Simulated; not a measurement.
# How long does CCSD(T) take for Li4H4S4?

Li4H4S4 has 12 atoms, and is taken here as neutral and with spin multiplicity 1. A run at the CCSD(T)/def2-SVP level (128 basis functions) finished in 13 s, on 4 threads of an Arm Neoverse V1, building on an earlier run. Every run below took under a minute.

Neighbour distances: Li–S 2.31 Å, S–H 1.35 Å. Single points, run with an electronic-structure code. Settings: no search from other starts. Hardware for each run: 4 threads of an Arm Neoverse V1.

| Method | Basis | Energy (hartree) | Correlation energy (hartree) | HOMO–LUMO gap (eV) | Dipole (D) | Wall time | Notes |
| --- | --- | --- | --- | --- | --- | --- | --- |
| PBE-D4 | def2-TZVP (228 functions) | −1624.86975 | – | 4.42 | 0.04 | 3.1 s | started from an earlier run; also forces |
| B97M-V | def2-TZVP (228 functions) | −1625.34895 | – | 4.72 | – | 15 s | started from an earlier run |
| r²SCAN-D4 | def2-TZVP (228 functions) | −1625.52138 | – | 5.10 | – | 6.0 s | started from an earlier run |
| HF | STO-3G (60 functions) | −1604.89776 | – | 11.27 | – | 0.25 s |  |
| B3LYP-D4 | def2-TZVP (228 functions) | −1625.77820 | – | 5.71 | – | 4.6 s | started from an earlier run |
| HSE06-D4 | def2-TZVP (228 functions) | −1624.98862 | – | 5.46 | – | 4.2 s | started from an earlier run |
| PBE0-D4 | def2-TZVP (228 functions) | −1625.02267 | – | 6.18 | – | 4.9 s | started from an earlier run |
| MP2 | def2-TZVP (228 functions) | −1623.53166 | −0.87183 | – | – | 3.0 s | 20 frozen orbitals; started from an earlier run |
| CCSD(T) | def2-SVP (128 functions) | −1622.76425 | −0.65713 | – | – | 13 s | 20 frozen orbitals; started from an earlier run |

No ratio to PBE-D4/def2-TZVP is drawn for the higher levels, since the runs differ in settings.

The CCSD(T)/def2-SVP run was launched with `dft run in.yaml --threads 4 --pin off --events-out ev --progress --plain --max-ram 4787MiB`.

Each time is the wall time of a single run on a host shared with other jobs, which makes it rough. The program was a development build of December 2026, and later builds may differ in speed. Results belong to these settings; their convergence is not shown here.
